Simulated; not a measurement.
How long does CCSD(T) take for C2H4SSi?

C2H4SSi (SMILES C#[Si]CS) has 8 atoms, and is taken here as neutral and with spin multiplicity 1. A run at the CCSD(T)/def2-TZVPP level (202 basis functions) finished in 70 s, on 2 threads of an Arm Neoverse V1. Every run below took under five minutes.

Neighbour distances: C–S 1.81 Å, Si–C 1.64 to 1.89 Å, S–H 1.35 Å, C–H 1.08 to 1.09 Å. Single points, computed with an electronic-structure code. Settings: def2-TZVPP (202 functions). Each run used 2 threads of an Arm Neoverse V1.

Method     Energy (hartree)  Correlation energy (hartree)  HOMO–LUMO gap (eV)  Wall time  Notes
PBE-D4     −765.79246        –                             –                   2.4 s
r²SCAN-D4  −766.10430        –                             –                   5.5 s
B3LYP-D4   −766.25810        –                             –                   3.1 s
PBE0-D4    −765.84907        –                             3.68                3.4 s
ωB97M-V    −766.12104        –                             –                   11 s
CCSD(T)    −765.11899        −0.70791                      –                   70 s       12 frozen orbitals

On like hardware and at like settings, r²SCAN-D4 took about 2.3 times as long as PBE-D4, ωB97M-V about 4.5 times and CCSD(T) about 30 times.

The CCSD(T) run was launched with:
    dft run in.yaml --threads 2 --pin off --events-out ev --progress --plain --max-ram 4352MiB

Each time is the wall time of a single run on a host shared with other jobs, which makes it rough. The times of the program are those of a development build of December 2026. Unless noted, its times include a search for a lower state from other starts. The results hold for the settings shown, and need not be converged.
